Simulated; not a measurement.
# What PBE and PBE0 cost for Cu3H3

Cu3H3 has 6 atoms, and is taken here as neutral and with spin multiplicity 3, which need not be its ground state. A run at the PBE0-D4/def2-TZVP level (153 basis functions) finished in 43 s, on 4 threads of an Intel Xeon at 2.5 GHz. Every run below took under a minute.

Neighbour distances: Cu–Cu 2.32 Å, Cu–H 1.68 Å. Single points, run with an electronic-structure code. Settings: def2-TZVP (153 functions); unrestricted; no search from other starts. Each run used 4 threads of an Intel Xeon at 2.5 GHz.
- PBE-D4 (started from an earlier run): 28 s; energy −4922.57578 hartree
- r²SCAN-D4 (started from an earlier run): 47 s; energy −4923.26673 hartree
- PBE0-D4: 43 s; energy −4922.53912 hartree

No ratio to PBE-D4 is drawn for r²SCAN-D4 or PBE0-D4, because of different settings or a start from an earlier run.

The PBE0-D4 run was launched with `dft run in.yaml --threads 4 --pin off --events-out ev --progress --plain --max-ram 3916MiB`.

Times are wall-clock times, each measured once on a shared host, where other jobs can slow it. The times of the program are those of a development build of December 2026. Results belong to these settings; their convergence is not shown here.
